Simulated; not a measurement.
# Si2O4 at 6 levels of theory: results, times and hardware

Si2O4 has 6 atoms, and is taken here as neutral and with spin multiplicity 1. A run at the CCSD(T)/def2-TZVPP level (208 basis functions) finished in 2.4 min, on 2 threads of an Arm Neoverse V2, building on an earlier run. Every run below took under five minutes.

Neighbour distances: Si–O 1.52 to 1.71 Å, O–O 1.42 Å. Single points, computed with an electronic-structure code. Settings: no search from other starts; started from an earlier run. Hardware for each run: 2 threads of an Arm Neoverse V2.

| Method | Basis | Energy (hartree) | Correlation energy (hartree) | HOMO–LUMO gap (eV) | Dipole (D) | Wall time | Notes |
| --- | --- | --- | --- | --- | --- | --- | --- |
| BLYP-D4 | def2-TZVP (198 functions) | −880.10185 | – | 4.00 | – | 2.5 s |  |
| PBE-D4 | def2-TZVP (198 functions) | −879.51468 | – | 4.02 | 3.71 | 3.2 s | also forces |
| r²SCAN-D4 | def2-TZVP (198 functions) | −879.90450 | – | 4.40 | – | 5.5 s |  |
| PBE0-D4 | def2-TZVP (198 functions) | −879.53564 | – | 6.17 | – | 4.4 s |  |
| B2PLYP | def2-TZVP (198 functions) | −879.68058 | – | – | – | 8.0 s | 14 frozen orbitals |
| CCSD(T) | def2-TZVPP (208 functions) | −878.70081 | −1.18619 | – | – | 2.4 min | 14 frozen orbitals |

No ratio to PBE-D4/def2-TZVP is drawn for the higher levels, since the runs differ in settings.

The CCSD(T)/def2-TZVPP run was launched with `dft run in.yaml --threads 2 --pin off --events-out ev --progress --plain --max-ram 4352MiB`.

Times are wall-clock times, each measured once on a shared host, where other jobs can slow it. The times of the program are those of a development build of December 2026. Results belong to these settings; their convergence is not shown here.
